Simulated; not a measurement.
# What PBE and r²SCAN cost for Y6Pt13Al4

The system is a periodic cell of composition Y6Pt13Al4. A relaxation of cell and atoms at the r²SCAN level (23 atoms, 5×5×5 k mesh) took 91 s, on 6 threads of an Intel Xeon Platinum 8488C (Sapphire Rapids). Every run below took under five minutes.

Starting cell: 23 atoms, space group Im-3m, edges of 8.177 Å, angles of 109.5°, 18.30 Å³ per atom. Relaxations of cell and atoms, run with an electronic-structure code. Settings: a 5×5×5 k mesh; no spin polarisation. Hardware for each run: 6 threads of an Intel Xeon Platinum 8488C (Sapphire Rapids).
- LDA (plane waves to 420 eV with PAW (an earlier set)): 48 s; relaxed volume 17.78 Å³/atom, no gap
- PBE (plane waves to 420 eV with PAW (an earlier set)): 41 s; relaxed volume 18.88 Å³/atom, no gap
- r²SCAN (plane waves to 500 eV with PAW (an earlier set)): 91 s; relaxed volume 18.55 Å³/atom, no gap

No ratio to PBE is drawn for r²SCAN, since the runs differ in settings.

The r²SCAN run was launched with `dft run input.yaml --threads 6 --pin off --max-ram 14336MiB --backend cpu --events-out ev --progress --plain --runs-dir out`.

Times are wall-clock times, each measured once on a host shared with other jobs, which makes it rough. The program was a development build of December 2026, and later builds may differ in speed. Results belong to these settings; their convergence is not shown here.
